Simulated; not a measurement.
# C3H6AlNSi at 11 levels of theory: results, times and hardware

C3H6AlNSi has 12 atoms, and is taken here as neutral and with spin multiplicity 1. A run at the CCSD(T)/def2-TZVPP level (292 basis functions) took 5.1 min, on 4 threads of an Arm Neoverse V1. Every run below took under ten minutes.

Neighbour distances include: Al–Si 2.49 Å, Al–N 1.85 Å, Si–C 1.88 Å, Al–C 1.94 to 2.33 Å. Single points, computed with an electronic-structure code. Each run used 4 threads of an Arm Neoverse V1.

| Method | Basis | Energy (hartree) | Correlation energy (hartree) | HOMO–LUMO gap (eV) | Dipole (D) | Wall time | Notes |
| --- | --- | --- | --- | --- | --- | --- | --- |
| BLYP-D4 | def2-TZVPP (292 functions) | −704.61528 | – | 2.81 | – | 3.4 s |  |
| revPBE-D4 | def2-TZVPP (292 functions) | −704.53047 | – | 2.87 | – | 3.1 s |  |
| B97M-V | def2-TZVPP (292 functions) | −704.52615 | – | 3.15 | – | 15 s |  |
| r²SCAN-D4 | def2-TZVPP (292 functions) | −704.51030 | – | 3.25 | 1.69 | 8.0 s | also forces |
| HSE06-D4 | def2-TZVPP (292 functions) | −704.20165 | – | 3.90 | – | 6.0 s |  |
| LC-ωPBE | def2-TZVPP (292 functions) | −704.35339 | – | 9.22 | – | 4.4 s |  |
| PBE0-D4 | def2-TZVPP (292 functions) | −704.22425 | – | 4.66 | – | 6.5 s |  |
| B2PLYP | def2-TZVPP (292 functions) | −704.27223 | – | – | – | 11 s | 14 frozen orbitals |
| MP2 | def2-QZVPP (548 functions) | −703.40095 | −0.93030 | – | – | 48 s | 14 frozen orbitals |
| RPA@PBE | def2-TZVPP (292 functions) | −703.82951 | −1.45313 | – | – | 9.0 s | 14 frozen orbitals |
| CCSD(T) | def2-TZVPP (292 functions) | −703.40449 | −0.95702 | – | – | 5.1 min | 14 frozen orbitals |

On like hardware and at like settings, B2PLYP/def2-TZVPP took about 3.1 times as long as BLYP-D4/def2-TZVPP, RPA@PBE/def2-TZVPP about 2.6 times and CCSD(T)/def2-TZVPP about 90 times. No ratio to BLYP-D4/def2-TZVPP is drawn for r²SCAN-D4/def2-TZVPP or MP2/def2-QZVPP, since the runs differ in settings.

The CCSD(T)/def2-TZVPP run was launched with `dft run in.yaml --threads 4 --pin off --events-out ev --progress --plain --max-ram 10444MiB`.

Each time is the wall time of a single run on a shared host, where other jobs can slow it. The times of the program are those of a development build of December 2026. Unless noted, its times include a search for a lower state from other starts. Results belong to these settings; their convergence is not shown here.
